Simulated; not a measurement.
# Timings for Cd3ZnSe2S2: PBE and r²SCAN

The system is a crystal of composition Cd3ZnSe2S2. A run at the r²SCAN level (8 atoms, 6×6×6 k mesh) finished in 62 s, on 1 thread of an Intel Xeon 6975P-C (Granite Rapids). Every run below took under five minutes.

Cell: 8 atoms, space group Cmm2, edges of 5.939, 5.939 and 5.941 Å, angles of 90°, 90° and 90.4°, 26.19 Å³ per atom. Single points with forces and stress, computed with an electronic-structure code. Settings: no spin polarisation. Hardware for each run: 1 thread of an Intel Xeon 6975P-C (Granite Rapids).

| Method | Basis | k mesh | Gap (eV) | Pressure (GPa) | Largest force (eV/Å) | Wall time |
| --- | --- | --- | --- | --- | --- | --- |
| PBE | PAW, 420 eV | 2×2×2 | 0.80 | 0.1 | 0.013 | 3.0 s |
| r²SCAN | PAW, 500 eV | 6×6×6 | 1.29 | −1.6 | 0.035 | 62 s |

No cost ratio is given, since the runs differ in settings.

The r²SCAN run was launched with `dft run input.yaml --threads 1 --pin off --max-ram 2560MiB --backend cpu --events-out ev --progress --plain --runs-dir out`.

Each time is the wall time of a single run on a shared host, where other jobs can slow it. The times of the program are those of a development build of December 2026. Gaps are read on the k mesh, which can miss the band edges. The results hold for the settings shown, and need not be converged.
